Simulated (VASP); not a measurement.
# Timings for RuCo14: LDA, r²SCAN and more

The system is a supercell of composition RuCo14. A run at the r²SCAN level (15 atoms, 4×4×2 k mesh) finished in 73 min in VASP, with 1 MPI rank on an Intel Xeon.

Cell: 15 atoms, edges of 4.985, 4.985 and 8.065 Å, angles of 90°, 90° and 120°, 11.57 Å³ per atom. Single points with forces, stress, populations and fields on a grid, computed with VASP 6.6.1. Settings: a 4×4×2 k mesh; spin-polarised. Each run used 1 MPI rank on an Intel Xeon.

| Method | Basis | Gap (eV) | Pressure (GPa) | Largest force (eV/Å) | Net moment (μB) | Wall time |
| --- | --- | --- | --- | --- | --- | --- |
| LDA | PAW (Co, Ru_pv), 520 eV | none | −18.7 | 0.156 | 23.01 | 34 min |
| PBEsol | PAW (Co, Ru_pv), 520 eV | none | −10.8 | 0.076 | 24.17 | 26 min |
| r²SCAN | PAW (Co, Ru_pv), 580 eV | none | −5.2 | 0.146 | 26.13 | 73 min |

No ratio to LDA is drawn for r²SCAN, since the runs differ in settings. The time of r²SCAN includes a first step with PBE, which took 28 min.

Each step of the r²SCAN run was launched with `mpirun -np 1 vasp_std > vasp.out`.

Each time is the wall time of a single run on a shared host, where other jobs can slow it. Results belong to these settings; their convergence is not shown here.
